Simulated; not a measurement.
# The cost of calculations on CH7ClSi2

CH7ClSi2 (SMILES [SiH3]C[SiH2]Cl) has 11 atoms, and is taken here as neutral and with spin multiplicity 1. A run at the CCSD(T)/def2-TZVPP level (255 basis functions) finished in 1.8 min, on 4 threads of an Arm Neoverse V1. Every run below took under five minutes.

Neighbour distances: Si–Cl 2.06 Å, Si–C 1.86 to 1.88 Å, Si–H 1.48 to 1.49 Å, C–H 1.09 to 1.10 Å. Single points, run with an electronic-structure code. Each run used 4 threads of an Arm Neoverse V1.

| Method | Basis | Energy (hartree) | Correlation energy (hartree) | HOMO–LUMO gap (eV) | Dipole (D) | Wall time | Notes |
| --- | --- | --- | --- | --- | --- | --- | --- |
| PBE-D4 | def2-TZVPP (255 functions) | −1081.05521 | – | 6.76 | 1.82 | 2.8 s | also forces |
| r²SCAN-D4 | def2-TZVPP (255 functions) | −1081.49808 | – | 7.52 | 1.89 | 5.5 s | also forces |
| B3LYP-D4 | def2-TZVPP (255 functions) | −1081.68655 | – | 8.49 | 1.87 | 5.5 s | also forces |
| PBE0-D4 | def2-TZVPP (255 functions) | −1081.16450 | – | 8.93 | – | 3.4 s |  |
| ωB97X-V | def2-TZVPP (255 functions) | −1081.43890 | – | 13.27 | – | 9.0 s |  |
| B2PLYP | def2-TZVPP (255 functions) | −1081.19092 | – | – | – | 5.5 s | 16 frozen orbitals |
| MP2 | def2-QZVPP (477 functions) | −1080.12522 | −0.67018 | – | – | 21 s | 16 frozen orbitals |
| CCSD(T) | def2-TZVPP (255 functions) | −1080.13343 | −0.71133 | – | – | 1.8 min | 16 frozen orbitals |

With matching settings and hardware, r²SCAN-D4/def2-TZVPP took about 2.0 times as long as PBE-D4/def2-TZVPP, and B3LYP-D4/def2-TZVPP about 2.0 times. No ratio to PBE-D4/def2-TZVPP is drawn for the other higher levels, since the runs differ in settings.

The CCSD(T)/def2-TZVPP run was launched with `dft run in.yaml --threads 4 --pin off --events-out ev --progress --plain --max-ram 10444MiB`.

Times are wall-clock times, each measured once on a host shared with other jobs, which makes it rough. The times of the program are those of a development build of December 2026. Unless noted, its times include a search for a lower state from other starts. The results hold for the settings shown, and need not be converged.
